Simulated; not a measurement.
# The cost of calculations on CH9BGeSi

CH9BGeSi (SMILES B[CH]([SiH3])[GeH3]) has 13 atoms, and is taken here as neutral and with spin multiplicity 1. A run at the CCSD(T)/def2-TZVPP level (278 basis functions) finished in 4.6 min, on 4 threads of an Arm Neoverse V1. Every run below took under five minutes.

Neighbour distances include: Ge–C 2.00 Å, Si–C 1.87 Å, B–C 1.53 Å, Ge–H 1.53 to 1.54 Å. Single points, computed with an electronic-structure code. Each one ran with 4 threads of an Arm Neoverse V1.

| Method | Basis | Energy (hartree) | Correlation energy (hartree) | HOMO–LUMO gap (eV) | Dipole (D) | Wall time | Notes |
| --- | --- | --- | --- | --- | --- | --- | --- |
| PBE-D4 | def2-TZVPP (278 functions) | −2434.29237 | – | 4.98 | 1.05 | 3.5 s | also forces |
| r²SCAN-D4 | def2-TZVPP (278 functions) | −2434.78984 | – | 5.62 | 0.99 | 7.0 s | also forces |
| PBE0-D4 | def2-TZVPP (278 functions) | −2434.40051 | – | 7.20 | – | 4.2 s |  |
| ωB97M-V | def2-TZVPP (278 functions) | −2434.67398 | – | 11.26 | 0.96 | 17 s | also forces |
| ωB97X-V | def2-TZVPP (278 functions) | −2434.62224 | – | 11.67 | – | 12 s |  |
| B2PLYP | def2-TZVPP (278 functions) | −2434.30644 | – | – | – | 7.5 s | 16 frozen orbitals |
| MP2 | def2-QZVPP (543 functions) | −2433.12724 | −0.96716 | – | – | 38 s | 16 frozen orbitals |
| CCSD(T) | def2-TZVPP (278 functions) | −2432.86538 | −0.75969 | – | – | 4.6 min | 16 frozen orbitals |

At the same numerical settings on the same kind of machine, r²SCAN-D4/def2-TZVPP took about 2.0 times as long as PBE-D4/def2-TZVPP, and ωB97M-V/def2-TZVPP about 4.8 times. No ratio to PBE-D4/def2-TZVPP is drawn for the other higher levels, since the runs differ in settings.

The CCSD(T)/def2-TZVPP run was launched with `dft run in.yaml --threads 4 --pin off --events-out ev --progress --plain --max-ram 10444MiB`.

Times are wall-clock times, each measured once on a shared host, where other jobs can slow it. The times of the program are those of a development build of December 2026. Unless noted, its times include a search for a lower state from other starts. The results hold for the settings shown, and need not be converged.
